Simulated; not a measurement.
# How long does CCSD(T) take for C6H5NOSi?

C6H5NOSi (SMILES N#CC1=C[SiH2]C=C1C=O) has 14 atoms, and is taken here as neutral and with spin multiplicity 1. A run at the CCSD(T)/def2-SVP level (155 basis functions) finished in 43 s, on 4 threads of an Arm Neoverse V2.

Neighbour distances include: Si–C 1.88 Å, C–O 1.22 Å, C–N 1.17 Å, C–C 1.37 to 1.50 Å. Single points, run with an electronic-structure code. Each run used 4 threads of an Arm Neoverse V2.
- MP2 (def2-TZVPP, 360 functions; 13 frozen orbitals): 13 s; energy −649.90390 hartree, correlation energy −1.45778 hartree
- CCSD(T) (def2-SVP, 155 functions; 13 frozen orbitals): 43 s; energy −649.23292 hartree, correlation energy −1.29803 hartree

No cost ratio is given, since the runs differ in settings.

Another geometry was used too. Neighbour distances include: Si–C 1.89 Å, C–O 1.20 Å, C–N 1.15 Å, C–C 1.35 to 1.48 Å. Single point, computed with an electronic-structure code. Settings: def2-SVP (155 functions); no search from other starts. r²SCAN-D4 took 2.2 s on 4 threads of an Arm Neoverse V2. Result: energy −650.45573 hartree.

The CCSD(T)/def2-SVP run was launched with `dft run input.yaml --threads 4 --pin off --max-ram 7830MiB --events-out events.jsonl --progress --plain --runs-dir runs`.

Each time is the wall time of a single run on a shared host, where other jobs can slow it. The program was a development build of December 2026, and later builds may differ in speed. Unless noted, its times include a search for a lower state from other starts. The results hold for the settings shown, and need not be converged.
